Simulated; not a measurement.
# The cost of calculations on C4HF4N

C4HF4N (SMILES N#CC(F)=CC(F)(F)F) has 10 atoms, and is taken here as neutral and with spin multiplicity 1. A run at the CCSD(T)/def2-SVP level (131 basis functions) finished in 32 s, on 4 threads of an Arm Neoverse V1. Every run below took under a minute.

Neighbour distances: C–F 1.33 to 1.34 Å, C–N 1.16 Å, C–C 1.34 to 1.50 Å, C–H 1.09 Å. Single points, run with an electronic-structure code. Each run used 4 threads of an Arm Neoverse V1.
- MP2 (def2-TZVPP, 293 functions; 9 frozen orbitals): 8.4 s; energy −606.25532 hartree, correlation energy −1.78473 hartree
- CCSD(T) (def2-SVP, 131 functions; 9 frozen orbitals): 32 s; energy −605.19166 hartree, correlation energy −1.45900 hartree

No cost ratio is given, since the runs differ in settings.

Another geometry was used too. Neighbour distances: C–F 1.33 to 1.34 Å, C–N 1.14 Å, C–C 1.33 to 1.50 Å, C–H 1.08 Å. Single point, computed with an electronic-structure code. Settings: def2-SVP (131 functions); no search from other starts. r²SCAN-D4 took 1.9 s on 4 threads of an Arm Neoverse V1. Result: energy −606.35589 hartree.

The CCSD(T)/def2-SVP run was launched with `dft run input.yaml --threads 4 --pin off --max-ram 7830MiB --events-out events.jsonl --progress --plain --runs-dir runs`.

Times are wall-clock times, each measured once on a shared host, where other jobs can slow it. The program was a development build of December 2026, and later builds may differ in speed. Unless noted, its times include a search for a lower state from other starts. Results belong to these settings; their convergence is not shown here.
